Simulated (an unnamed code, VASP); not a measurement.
# Timings for CuGaSe2: PBE and r²SCAN

The system is a crystal of composition CuGaSe2. A run at the r²SCAN level (8 atoms, 8×8×2 k mesh) finished in 16 min in VASP, with 1 MPI rank on an Intel Xeon (Emerald Rapids).

Cell: 8 atoms, space group P4/nmm, edges of 3.551, 3.551 and 12.571 Å, angles of 90°, 19.82 Å³ per atom. Single points with forces and stress, computed with VASP 6.6.1. Settings: plane waves to 520 eV with PAW (Cu, Ga_d, Se); an 8×8×2 k mesh; no spin polarisation.

| Method | Gap (eV) | Pressure (GPa) | Largest force (eV/Å) | Wall time | Hardware |
| --- | --- | --- | --- | --- | --- |
| PBE | none | 2.3 | 0.215 | 4.8 min | 1 MPI rank, Intel Xeon 6975P-C (Granite Rapids) |
| r²SCAN | none | −0.1 | 0.063 | 16 min | 1 MPI rank, Intel Xeon (Emerald Rapids) |

No ratio is drawn from the two times, since the runs differ in hardware. The time of r²SCAN includes a first step with PBE, which took 3.7 min.

Starting cell: 8 atoms, space group P4/nmm, edges of 3.720, 3.720 and 11.021 Å, angles of 90°, 19.07 Å³ per atom. Relaxation of cell and atoms, run with the unnamed code. Settings: plane waves to 500 eV with PAW; a 6×6×2 k mesh; no spin polarisation; r²SCAN. Result: relaxed volume 19.82 Å³/atom, no gap.

Each step of the r²SCAN (VASP) run was launched with `mpirun -np 1 vasp_std > vasp.out`.

Times are wall-clock times, each measured once on a host shared with other jobs, which makes it rough. The unnamed code was a development build of December 2026. Results belong to these settings; their convergence is not shown here.
